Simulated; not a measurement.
# C5H8FNSi: results and run times by method

C5H8FNSi (SMILES FC[SiH2]n1cccc1) has 16 atoms, and is taken here as neutral and with spin multiplicity 1. A run at the CCSD(T)/def2-SVP level (156 basis functions) finished in 48 s, on 4 threads of an Arm Neoverse V1. Every run below took under a minute.

Neighbour distances include: Si–N 1.77 Å, Si–C 1.90 Å, C–F 1.40 Å, C–N 1.39 Å. Single points, computed with an electronic-structure code. Each one ran with 4 threads of an Arm Neoverse V1.
- MP2 (def2-TZVPP, 371 functions; 12 frozen orbitals): 12 s; energy −638.34198 hartree, correlation energy −1.38159 hartree
- CCSD(T) (def2-SVP, 156 functions; 12 frozen orbitals): 48 s; energy −637.66475 hartree, correlation energy −1.20860 hartree

No ratio is drawn from the two times, since the runs differ in settings.

Another geometry was used too. Neighbour distances include: Si–N 1.74 Å, Si–C 1.92 Å, C–F 1.38 Å, C–N 1.37 to 1.38 Å. Single point, run with an electronic-structure code. Settings: def2-SVP (156 functions); no search from other starts. r²SCAN-D4 took 2.3 s on 4 threads of an Arm Neoverse V1. Result: energy −638.85894 hartree.

The CCSD(T)/def2-SVP run was launched with `dft run input.yaml --threads 4 --pin off --max-ram 7830MiB --events-out events.jsonl --progress --plain --runs-dir runs`.

Each time is the wall time of a single run on a host shared with other jobs, which makes it rough. The program was a development build of December 2026, and later builds may differ in speed. Unless noted, its times include a search for a lower state from other starts. Results belong to these settings; their convergence is not shown here.
